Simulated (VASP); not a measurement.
# Timings for MnHg: PBE and r²SCAN

The system is a periodic cell of composition MnHg. A run at the r²SCAN level (2 atoms, 14×14×12 k mesh) took 21 min in VASP, with 1 MPI rank on an Intel Xeon.

Cell: 2 atoms, edges of 3.302, 3.302 and 3.362 Å, angles of 90°, 18.33 Å³ per atom. Single points with forces, stress and populations, run with VASP 6.6.1. Settings: a 14×14×12 k mesh; spin-polarised.

| Method | Basis | Gap (eV) | Pressure (GPa) | Net moment (μB) | Wall time | Hardware | Notes |
| --- | --- | --- | --- | --- | --- | --- | --- |
| PBE | PAW (Hg, Mn_pv), 500 eV | none | 0.4 | 3.92 | 8.3 min | 1 MPI rank, Intel Xeon Platinum 8481C (Sapphire Rapids) | also fields on a grid |
| r²SCAN | PAW (Hg, Mn_pv), 550 eV | none | 1.0 | 4.19 | 21 min | 1 MPI rank, Intel Xeon |  |

No ratio is drawn from the two times, since the runs differ in hardware and settings. The time of r²SCAN includes a first step with PBE, which took 4.9 min.

Each step of the r²SCAN run was launched with `mpirun -np 1 vasp_std > vasp.out`.

Times are wall-clock times, each measured once on a host shared with other jobs, which makes it rough. Results belong to these settings; their convergence is not shown here.
